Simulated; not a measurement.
What PBE and HSE06 cost for Ga34PN36

The system is a supercell of composition Ga34PN36. A run at the HSE06 level (71 atoms, 1×1×1 shifted k mesh) needed 2.6 min, on one NVIDIA H100 GPU and 4 threads of an AMD EPYC 7R13 (Zen 3), building on an earlier run.

Cell: 71 atoms, edges of 9.656, 9.656 and 10.487 Å, angles of 90°, 90° and 120°, 11.93 Å³ per atom. Single points with forces, run with an electronic-structure code. Settings: spin-polarised; total moment held. Each one ran with one NVIDIA H100 GPU and 4 threads of an AMD EPYC 7R13 (Zen 3).

Method  Basis                         k mesh         Gap (eV)  Largest force (eV/Å)  Net moment (μB)  Wall time  Notes
PBE     PAW (an earlier set), 420 eV  2×2×2 shifted  0.19      0.098                 1.00             60 s       started from an earlier run; also populations, field gradients and analysis of states
r²SCAN  PAW (an earlier set), 500 eV  2×2×2 shifted  0.22      0.307                 1.00             39 s
HSE06   PAW (an earlier set), 420 eV  1×1×1 shifted  0.70      0.459                 1.00             2.6 min    started from an earlier run; also populations, field gradients and analysis of states

No ratio to PBE is drawn for r²SCAN or HSE06, since the runs differ in settings. At one k point in this cell, the results of HSE06 may be off.

Times are wall-clock times, each measured once on a host shared with other jobs, which makes it rough. Other jobs may have used the GPU too. The program was a development build of December 2026, and later builds may differ in speed. With spin, its times can include a search for a lower state. Gaps lie between the cell's highest filled and lowest empty level on the k mesh. The 1×1×1 mesh is coarse, and a denser one would cost more. The results hold for the settings shown, and need not be converged.
